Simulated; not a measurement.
# CH2BCl: results and run times by method

CH2BCl has 5 atoms, and is taken here as neutral and with spin multiplicity 1. A run at the CCSD(T)/def2-TZVPP level (132 basis functions) needed 14 s, on 2 threads of an Arm Neoverse N1.

Neighbour distances: B–Cl 1.75 Å, B–C 1.30 Å, Cl–H 1.32 Å, C–H 1.07 Å. Single points, run with an electronic-structure code. Settings: def2-TZVPP (132 functions). Hardware for each run: 2 threads of an Arm Neoverse N1.

| Method | Energy (hartree) | Correlation energy (hartree) | HOMO–LUMO gap (eV) | Wall time | Notes |
| --- | --- | --- | --- | --- | --- |
| PBE-D4 | −523.93680 | – | – | 1.6 s |  |
| r²SCAN-D4 | −524.13725 | – | – | 3.3 s |  |
| B3LYP-D4 | −524.23713 | – | – | 2.1 s |  |
| PBE0-D4 | −523.97271 | – | 3.75 | 2.0 s |  |
| ωB97M-V | −524.15192 | – | – | 7.0 s |  |
| CCSD(T) | −523.56328 | −0.52039 | – | 14 s | 7 frozen orbitals |

On like hardware and at like settings, r²SCAN-D4 took about 2.0 times as long as PBE-D4, ωB97M-V about 4.4 times and CCSD(T) about 8.4 times.

The CCSD(T) run was launched with `dft run in.yaml --threads 2 --pin off --events-out ev --progress --plain --max-ram 4352MiB`.

Times are wall-clock times, each measured once on a shared host, where other jobs can slow it. The program was a development build of December 2026, and later builds may differ in speed. Unless noted, its times include a search for a lower state from other starts. Results belong to these settings; their convergence is not shown here.
